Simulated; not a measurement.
# How long does r²SCAN take for Ga2NH3ClF?

Ga2NH3ClF (SMILES [NH2][Ga]([Cl])[GaH][F]) has 8 atoms, and is taken here as neutral and with spin multiplicity 1. A run at the r²SCAN-D4/def2-SVP level (125 basis functions) took 1.4 s, on 2 threads of an Intel Xeon 6975P-C (Granite Rapids). Every run below took under ten seconds.

Neighbour distances include: Ga–Ga 2.50 Å, Ga–Cl 2.10 Å, Ga–F 1.77 Å, Ga–N 1.84 Å. Single points, run with an electronic-structure code. Each run used 2 threads of an Intel Xeon 6975P-C (Granite Rapids).

| Method | Basis | Energy (hartree) | HOMO–LUMO gap (eV) | Wall time | Notes |
| --- | --- | --- | --- | --- | --- |
| r²SCAN-D4 | def2-SVP (125 functions) | −4465.56479 | 4.02 | 1.4 s | no search from other starts |
| HF | STO-3G (58 functions) | −4409.97498 | – | 0.48 s |  |

No ratio is drawn from the two times, since the runs differ in settings.

The r²SCAN-D4/def2-SVP run was launched with `dft run input.yaml --threads 2 --pin off --max-ram 4350MiB --events-out events.jsonl --progress --plain --runs-dir runs`.

Times are wall-clock times, each measured once on a host shared with other jobs, which makes it rough. The times of the program are those of a development build of December 2026. Unless noted, its times include a search for a lower state from other starts. The results hold for the settings shown, and need not be converged.
